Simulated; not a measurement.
# NaSr2O6I at 2 levels of theory: results, times and hardware

The system is a crystal of composition NaSr2O6I. A run at the r²SCAN level (20 atoms, 5×4×3 k mesh) took 4.2 min, on 1 thread of an Intel Xeon at 2.5 GHz (Skylake/Cascade Lake). Every run below took under five minutes.

Cell: 20 atoms, space group P2_1/c, edges of 5.750, 5.802 and 9.953 Å, angles of 90°, 125.3° and 90°, 13.56 Å³ per atom. Single points with forces, stress, populations and field gradients, run with an electronic-structure code. Settings: a 5×4×3 k mesh; no spin polarisation. Each one ran with 1 thread of an Intel Xeon at 2.5 GHz (Skylake/Cascade Lake).

| Method | Basis | Gap (eV) | Pressure (GPa) | Largest force (eV/Å) | Wall time |
| --- | --- | --- | --- | --- | --- |
| PBE | PAW, 420 eV | 3.04 | 5.3 | 0.630 | 1.9 min |
| r²SCAN | PAW, 500 eV | 3.65 | 0.4 | 0.102 | 4.2 min |

No ratio is drawn from the two times, since the runs differ in settings.

The r²SCAN run was launched with `dft run input.yaml --threads 1 --pin off --max-ram 3072MiB --backend cpu --events-out ev --progress --plain --runs-dir out`.

Each time is the wall time of a single run on a host shared with other jobs, which makes it rough. The times of the program are those of a development build of December 2026. Gaps are read on the k mesh, which can miss the band edges. Results belong to these settings; their convergence is not shown here.
